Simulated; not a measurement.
What BLYP and CCSD(T) cost for C4H10N2Si

C4H10N2Si (SMILES C=C[Si](N)(N)C=C) has 17 atoms, and is taken here as neutral and with spin multiplicity 1. A run at the CCSD(T)/def2-SVP level (152 basis functions) took 56 s, on 8 threads of an Intel Xeon at 2.5 GHz. Every run below took under five minutes.

Neighbour distances include: Si–N 1.72 Å, Si–C 1.87 Å, C–C 1.33 Å, N–H 1.01 Å. Single points, computed with an electronic-structure code. Each one ran with 8 threads of an Intel Xeon at 2.5 GHz.

Method     Basis                       Energy (hartree)  Correlation energy (hartree)  HOMO–LUMO gap (eV)  Dipole (D)  Wall time  Notes
BLYP-D4    def2-TZVPP (368 functions)  −557.50554        –                             4.44                –           4.9 s
revPBE-D4  def2-TZVPP (368 functions)  −557.48949        –                             4.44                –           5.5 s
B97M-V     def2-TZVPP (368 functions)  −557.50797        –                             5.01                –           15 s
r²SCAN-D4  def2-TZVPP (368 functions)  −557.41159        –                             4.89                0.21        9.0 s      also forces
HSE06-D4   def2-TZVPP (368 functions)  −557.13567        –                             5.95                –           25 s
LC-ωPBE    def2-TZVPP (368 functions)  −557.32120        –                             11.80               –           25 s
PBE0-D4    def2-TZVPP (368 functions)  −557.15834        –                             6.74                –           8.0 s
PBE-QIDH   def2-TZVPP (368 functions)  −557.02372        –                             –                   –           60 s       11 frozen orbitals
MP2        def2-TZVPP (368 functions)  −556.47886        −1.19255                      –                   –           41 s       11 frozen orbitals
RPA@PBE    def2-TZVPP (368 functions)  −557.17327        −1.95885                      –                   –           19 s       11 frozen orbitals
CCSD(T)    def2-SVP (152 functions)    −555.93609        −1.06950                      –                   –           56 s       11 frozen orbitals

On like hardware and at like settings, B97M-V/def2-TZVPP took about 3.0 times as long as BLYP-D4/def2-TZVPP, PBE0-D4/def2-TZVPP about 1.6 times and RPA@PBE/def2-TZVPP about 3.8 times. No ratio to BLYP-D4/def2-TZVPP is drawn for the other higher levels, because of different settings or possibly different loads on the hosts.

The CCSD(T)/def2-SVP run was launched with:
    dft run in.yaml --threads 8 --pin off --events-out ev --progress --plain --max-ram 20889MiB

Times are wall-clock times, each measured once on a host shared with other jobs, which makes it rough. The times of the program are those of a development build of December 2026. Unless noted, its times include a search for a lower state from other starts. Results belong to these settings; their convergence is not shown here.
